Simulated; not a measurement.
# C8H19B at 3 levels of theory: results, times and hardware

C8H19B has 28 atoms, and is taken here as neutral and with spin multiplicity 3, which need not be its ground state. A run at the PBE0-D4/def2-TZVP level (393 basis functions) needed 1.8 min, on 4 threads of an AMD EPYC 7B13 (Zen 3). Every run below took under five minutes.

Neighbour distances: C–C 1.53 to 1.55 Å, B–C 1.58 to 1.59 Å, C–H 1.10 to 1.11 Å. Single points, run with an electronic-structure code. Settings: def2-TZVP (393 functions); unrestricted; no search from other starts. Hardware for each run: 4 threads of an AMD EPYC 7B13 (Zen 3).

| Method | Energy (hartree) | Wall time | Notes |
| --- | --- | --- | --- |
| PBE-D4 | −340.61322 | 16 s | started from an earlier run |
| r²SCAN-D4 | −340.87750 | 48 s | started from an earlier run |
| PBE0-D4 | −340.66934 | 1.8 min |  |

No ratio to PBE-D4 is drawn for r²SCAN-D4 or PBE0-D4, because of different settings or a start from an earlier run.

The PBE0-D4 run was launched with `dft run in.yaml --threads 4 --pin off --events-out ev --progress --plain --max-ram 6963MiB`.

Each time is the wall time of a single run on a shared host, where other jobs can slow it. The times of the program are those of a development build of December 2026. The results hold for the settings shown, and need not be converged.
